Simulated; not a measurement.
# Timings for Mo2Si5: PBE, CCSD(T) and more

Mo2Si5 has 7 atoms, and is taken here with a charge of +1 and with spin multiplicity 4, which need not be its ground state. A run at the CCSD(T)/def2-SVP level (152 basis functions) finished in 6.7 min, on 4 threads of an Arm Neoverse N1, building on an earlier run.

Neighbour distances: Mo–Mo 2.26 Å, Mo–Si 2.38 to 3.28 Å, Si–Si 2.33 to 2.71 Å. Single points, computed with an electronic-structure code. Settings: unrestricted; no search from other starts. Each one ran with 4 threads of an Arm Neoverse N1.

| Method | Basis | Energy (hartree) | Correlation energy (hartree) | Wall time | Notes |
| --- | --- | --- | --- | --- | --- |
| PBE-D4 | def2-TZVP (265 functions) | −1583.06194 | – | 26 s | core potential; started from an earlier run |
| r²SCAN-D4 | def2-TZVP (265 functions) | −1583.61996 | – | 69 s | core potential; started from an earlier run |
| HF | STO-3G (99 functions) | −9299.72693 | – | 14 s |  |
| HSE06-D4 | def2-TZVP (265 functions) | −1583.01968 | – | 56 s | core potential; started from an earlier run |
| PBE0-D4 | def2-TZVP (265 functions) | −1583.04983 | – | 56 s | core potential; started from an earlier run |
| MP2 | def2-TZVP (265 functions) | −1580.74059 | −1.34790 | 39 s | 25 frozen orbitals; core potential; started from an earlier run |
| CCSD(T) | def2-SVP (152 functions) | −1580.06940 | −1.23474 | 6.7 min | 25 frozen orbitals; core potential; started from an earlier run |

No ratio to PBE-D4/def2-TZVP is drawn for the higher levels, because of different settings or a start from an earlier run. ⟨S²⟩ of the unrestricted determinant reaches 7.30, against 3.75 for a pure spin state. The T1 diagnostic reaches 0.098, so coupled cluster is less dependable here than usual.

The CCSD(T)/def2-SVP run was launched with `dft run in.yaml --threads 4 --pin off --events-out ev --progress --plain --max-ram 8704MiB`.

Times are wall-clock times, each measured once on a shared host, where other jobs can slow it. The times of the program are those of a development build of December 2026. The results hold for the settings shown, and need not be converged.
